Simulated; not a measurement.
# Mg14ZnBi: results and run times by method

The system is a crystal of composition Mg14ZnBi. A run at the r²SCAN level (16 atoms, 4×6×6 k mesh) took 4.1 min, on 4 threads of an Arm Neoverse N1. Every run below took under five minutes.

Cell: 16 atoms, space group Amm2, edges of 10.366, 6.345 and 6.345 Å, angles of 61.6°, 90° and 90°, 22.96 Å³ per atom. Single points with forces, stress, Bader charges and fields on a grid, run with an electronic-structure code. Settings: plane waves to 500 eV with PAW; a 4×6×6 k mesh; no spin polarisation. Each one ran with 4 threads of an Arm Neoverse N1.

| Method | Gap (eV) | Pressure (GPa) | Largest force (eV/Å) | Wall time |
| --- | --- | --- | --- | --- |
| PBE | none | 0.0 | 0.080 | 3.0 min |
| r²SCAN | none | −0.9 | 0.114 | 4.1 min |

No cost ratio is given, since the runs differ in settings.

The r²SCAN run was launched with `dft run input.yaml --threads 4 --pin off --max-ram 8192MiB --backend cpu --events-out ev --progress --plain --runs-dir out`.

Each time is the wall time of a single run on a shared host, where other jobs can slow it. The program was a development build of December 2026, and later builds may differ in speed. Results belong to these settings; their convergence is not shown here.
